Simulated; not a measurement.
# LiGaHF: results and run times by method

LiGaHF (SMILES [Li][GaH][F]) has 4 atoms, and is taken here as neutral and with spin multiplicity 1. A run at the CCSD(T)/def2-TZVPP level (112 basis functions) needed 6.5 s, on 2 threads of an Intel Xeon Platinum 8259CL (Cascade Lake). Every run below took under ten seconds.

Neighbour distances: Ga–F 1.81 Å, Li–Ga 2.54 Å, Ga–H 1.61 Å. Single points, run with an electronic-structure code. Settings: def2-TZVPP (112 functions). Each run used 2 threads of an Intel Xeon Platinum 8259CL (Cascade Lake).

| Method | Energy (hartree) | Correlation energy (hartree) | HOMO–LUMO gap (eV) | Wall time | Notes |
| --- | --- | --- | --- | --- | --- |
| PBE-D4 | −2032.48698 | – | – | 4.9 s |  |
| r²SCAN-D4 | −2032.83868 | – | – | 6.0 s |  |
| B3LYP-D4 | −2032.96164 | – | – | 1.2 s |  |
| PBE0-D4 | −2032.52716 | – | 3.83 | 1.2 s |  |
| ωB97M-V | −2032.75841 | – | – | 3.8 s |  |
| CCSD(T) | −2031.34041 | −0.54175 | – | 6.5 s | 10 frozen orbitals |

At the same numerical settings on the same kind of machine, r²SCAN-D4 took about 1.2 times as long as PBE-D4, ωB97M-V about 0.76 times and CCSD(T) about 1.3 times. A ratio under one can come from fewer iterations or a quieter host.

The CCSD(T) run was launched with `dft run in.yaml --threads 2 --pin off --events-out ev --progress --plain --max-ram 4352MiB`.

Each time is the wall time of a single run on a shared host, where other jobs can slow it. The times of the program are those of a development build of December 2026. Unless noted, its times include a search for a lower state from other starts. The results hold for the settings shown, and need not be converged.
